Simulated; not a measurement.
# Si15C15S: results and run times by method

The system is a supercell of composition Si15C15S with a charge of −2 per cell. A run at the HSE06 level (31 atoms, 1×1×1 shifted k mesh) took 4.7 s, on one NVIDIA H100 GPU and 2 threads of an AMD EPYC 7R13 (Zen 3), building on an earlier run. Every run below took under ten seconds.

Cell: 31 atoms, edges of 7.586 Å, angles of 109.5°, 10.84 Å³ per atom. Single points with forces, computed with an electronic-structure code. Settings: a 1×1×1 shifted k mesh; no spin polarisation. Hardware for each run: one NVIDIA H100 GPU and 2 threads of an AMD EPYC 7R13 (Zen 3).
- PBE (plane waves to 550 eV with PAW (an earlier set)): 1.5 s; gap 1.91 eV, largest force 0.039 eV/Å
- r²SCAN (plane waves to 500 eV with PAW (an earlier set)): 1.8 s; gap 2.27 eV, largest force 0.425 eV/Å
- HSE06 (plane waves to 420 eV with PAW (an earlier set); started from an earlier run; also populations and analysis of states): 4.7 s; largest force 0.404 eV/Å

No ratio to PBE is drawn for r²SCAN or HSE06, since the runs differ in settings. At one k point in this cell, the results of HSE06 may be off.

Times are wall-clock times, each measured once on a shared host, where other jobs can slow it. Other jobs may have used the GPU too. The program was a development build of December 2026, and later builds may differ in speed. Gaps lie between the cell's highest filled and lowest empty level on the k mesh. The 1×1×1 mesh is coarse, and a denser one would cost more. Results belong to these settings; their convergence is not shown here.
